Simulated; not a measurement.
# Timings for FeBr3: PBE, MP2 and more

FeBr3 has 4 atoms, and is taken here as neutral and with spin multiplicity 2. A run at the MP2/def2-TZVP level (189 basis functions) needed 45 s, on 4 threads of an Arm Neoverse N1, building on an earlier run. Every run below took under five minutes.

Neighbour distances: Fe–Br 2.25 Å. Single points, run with an electronic-structure code. Settings: unrestricted; no search from other starts. Hardware for each run: 4 threads of an Arm Neoverse N1.

| Method | Basis | Energy (hartree) | Correlation energy (hartree) | Wall time | Notes |
| --- | --- | --- | --- | --- | --- |
| PBE-D4 | def2-TZVP (189 functions) | −8984.91627 | – | 31 s | started from an earlier run |
| revPBE-D4 | def2-TZVP (189 functions) | −8985.54878 | – | 24 s | started from an earlier run |
| r²SCAN-D4 | def2-TZVP (189 functions) | −8986.24048 | – | 64 s | started from an earlier run |
| HF | 6-31G (108 functions) | −8978.42102 | – | 28 s |  |
| B3LYP-D4 | 6-31G (108 functions) | −8985.09947 | – | 25 s |  |
| PBE0-D4 | def2-TZVP (189 functions) | −8985.15578 | – | 53 s | started from an earlier run |
| PBE-QIDH | def2-TZVP (189 functions) | −8984.03032 | – | 53 s | 32 frozen orbitals; started from an earlier run |
| MP2 | def2-TZVP (189 functions) | −8980.96765 | −1.27414 | 45 s | 32 frozen orbitals; started from an earlier run |

With matching settings and hardware, B3LYP-D4/6-31G took about as long as HF/6-31G. No ratio to HF/6-31G is drawn for PBE0-D4/def2-TZVP, PBE-QIDH/def2-TZVP or MP2/def2-TZVP, since the runs differ in settings. ⟨S²⟩ of the unrestricted determinant reaches 2.68, against 0.75 for a pure spin state.

The MP2/def2-TZVP run was launched with `dft run in.yaml --threads 4 --pin off --events-out ev --progress --plain --max-ram 4787MiB`.

Times are wall-clock times, each measured once on a host shared with other jobs, which makes it rough. The times of the program are those of a development build of December 2026. The results hold for the settings shown, and need not be converged.
